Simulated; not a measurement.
# CH5AlSiSn at 2 levels of theory: results, times and hardware

CH5AlSiSn has 9 atoms, and is taken here as neutral and with spin multiplicity 1. A run at the r²SCAN-D4/def2-SVP level (101 basis functions) needed 2.0 s, on 2 threads of an Arm Neoverse V1.

Neighbour distances include: Sn–Si 2.58 Å, Si–C 1.81 Å, Al–C 1.91 Å, Sn–H 1.81 Å. Single points, computed with an electronic-structure code. Hardware for each run: 2 threads of an Arm Neoverse V1.
- r²SCAN-D4 (def2-SVP, 101 functions; no search from other starts; core potential): 2.0 s; energy −787.07257 hartree
- HF (STO-3G, 55 functions): 0.50 s; energy −6528.08648 hartree

No cost ratio is given, since the runs differ in settings.

The r²SCAN-D4/def2-SVP run was launched with `dft run input.yaml --threads 2 --pin off --max-ram 4350MiB --events-out events.jsonl --progress --plain --runs-dir runs`.

Times are wall-clock times, each measured once on a host shared with other jobs, which makes it rough. The program was a development build of December 2026, and later builds may differ in speed. Unless noted, its times include a search for a lower state from other starts. The results hold for the settings shown, and need not be converged.
